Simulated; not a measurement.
# What PBEsol and HSE06 cost for Sr9ZrTi8O27

The system is a periodic cell of composition Sr9ZrTi8O27. A run at the HSE06 level (135 atoms, 1×1×1 k mesh) finished in 90 s, on one NVIDIA GB300 GPU and 8 threads of an Arm Neoverse V2. Every run below took under five minutes.

Cell: 135 atoms, space group P1, edges of 11.751 Å, angles of 90°, 12.02 Å³ per atom. Single point with forces, populations and analysis of states, computed with an electronic-structure code. Settings: plane waves to 420 eV with PAW; a 1×1×1 k mesh; no spin polarisation. HSE06 took 90 s on one NVIDIA GB300 GPU and 8 threads of an Arm Neoverse V2. Result: gap 3.62 eV, largest force 0.211 eV/Å.

Starting cell: 135 atoms, space group P1, edges of 11.760 Å, angles of 90°, 12.05 Å³ per atom. Relaxation of the atoms and part of the cell, computed with an electronic-structure code. Further output: populations. Settings: plane waves to 420 eV with PAW; a 1×1×1 shifted k mesh; no spin polarisation. PBEsol took 16 s on one NVIDIA GB300 GPU and 8 threads of an Arm Neoverse V2. Result: relaxed volume 12.02 Å³/atom, gap 2.77 eV.

The HSE06 run was launched with `dft run in.yaml --threads 8 --pin off --max-ram 118750MiB --runs-dir r --events-out ev --progress --plain --backend cuda --devices 0,`.

Each time is the wall time of a single run on a host shared with other jobs, which makes it rough. Other jobs may have used the GPU too. The times of the program are those of a development build of December 2026. Gaps are read on the k mesh, which can miss the band edges. The results hold for the settings shown, and need not be converged.
